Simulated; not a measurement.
# The cost of calculations on Mg3Mn5O8

The system is a periodic cell of composition Mg3Mn5O8. A run at the HSE06 level (64 atoms, 1×1×1 k mesh) needed 47 s, on one NVIDIA H100 GPU and 4 threads of an AMD EPYC 7R13 (Zen 3).

Cell: 64 atoms, space group P1, edges of 8.642 Å, angles of 90°, 10.08 Å³ per atom. Single point with forces, populations and analysis of states, computed with an electronic-structure code. Settings: plane waves to 420 eV with PAW; a 1×1×1 k mesh; spin-polarised. HSE06 took 47 s on one NVIDIA H100 GPU and 4 threads of an AMD EPYC 7R13 (Zen 3). Result: gap 3.40 eV, largest force 0.435 eV/Å, net moment 20.00 μB.

Starting cell: 64 atoms, space group P1, edges of 8.623 Å, angles of 90°, 10.02 Å³ per atom. Relaxation of the atoms and part of the cell, computed with an electronic-structure code. Further output: populations and fields on a grid. Settings: plane waves to 420 eV with PAW; a 1×1×1 shifted k mesh; spin-polarised; symmetry off. PBEsol took 16 s on one NVIDIA H100 GPU and 4 threads of an AMD EPYC 7R13 (Zen 3). Result: relaxed volume 10.08 Å³/atom, gap 1.24 eV, net moment 20.00 μB.

The HSE06 run was launched with `dft run in.yaml --threads 4 --pin off --max-ram 42750MiB --runs-dir r --events-out ev --progress --plain --backend cuda --devices 0, --max-vram 37GiB`.

Times are wall-clock times, each measured once on a host shared with other jobs, which makes it rough. Other jobs may have used the GPU too. The times of the program are those of a development build of December 2026. With spin, its times can include a search for a lower state. Gaps are read on the k mesh, which can miss the band edges. The 1×1×1 mesh is coarse, and a denser one would cost more. Results belong to these settings; their convergence is not shown here.
